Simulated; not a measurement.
# How long does CCSD(T) take for AlSi4?

AlSi4 has 5 atoms, and is taken here with a charge of +1 and with spin multiplicity 1. A run at the CCSD(T)/def2-TZVPP level (210 basis functions) needed 25 s, on 4 threads of an Arm Neoverse V1, building on an earlier run. Every run below took under a minute.

Neighbour distances: Si–Si 2.29 to 2.43 Å, Al–Si 2.75 Å. Single points, run with an electronic-structure code. Settings: no search from other starts. Each run used 4 threads of an Arm Neoverse V1.

| Method | Basis | Energy (hartree) | Correlation energy (hartree) | HOMO–LUMO gap (eV) | Wall time | Notes |
| --- | --- | --- | --- | --- | --- | --- |
| PBE-D4 | def2-TZVP (185 functions) | −1399.42336 | – | 0.99 | 2.3 s | started from an earlier run; also forces |
| B97M-V | def2-TZVP (185 functions) | −1399.76250 | – | 1.31 | 7.5 s | started from an earlier run |
| r²SCAN-D4 | def2-TZVP (185 functions) | −1399.97213 | – | 1.11 | 4.4 s | started from an earlier run |
| HF | STO-3G (45 functions) | −1381.12229 | – | 7.85 | 0.15 s |  |
| PBE0-D4 | def2-TZVP (185 functions) | −1399.52394 | – | 2.42 | 3.4 s | started from an earlier run |
| ωB97X-V | def2-TZVP (185 functions) | −1399.83901 | – | 6.08 | 8.0 s | started from an earlier run |
| PBE-QIDH | def2-TZVP (185 functions) | −1399.05751 | – | – | 5.5 s | 25 frozen orbitals; started from an earlier run |
| MP2 | def2-TZVP (185 functions) | −1397.80704 | −0.47632 | – | 2.4 s | 25 frozen orbitals; started from an earlier run |
| CCSD(T) | def2-TZVPP (210 functions) | −1397.88031 | −0.54932 | – | 25 s | 25 frozen orbitals; started from an earlier run |

No ratio to PBE-D4/def2-TZVP is drawn for the higher levels, since the runs differ in settings.

The CCSD(T)/def2-TZVPP run was launched with `dft run in.yaml --threads 4 --pin off --events-out ev --progress --plain --max-ram 4787MiB`.

Each time is the wall time of a single run on a shared host, where other jobs can slow it. The program was a development build of December 2026, and later builds may differ in speed. Results belong to these settings; their convergence is not shown here.
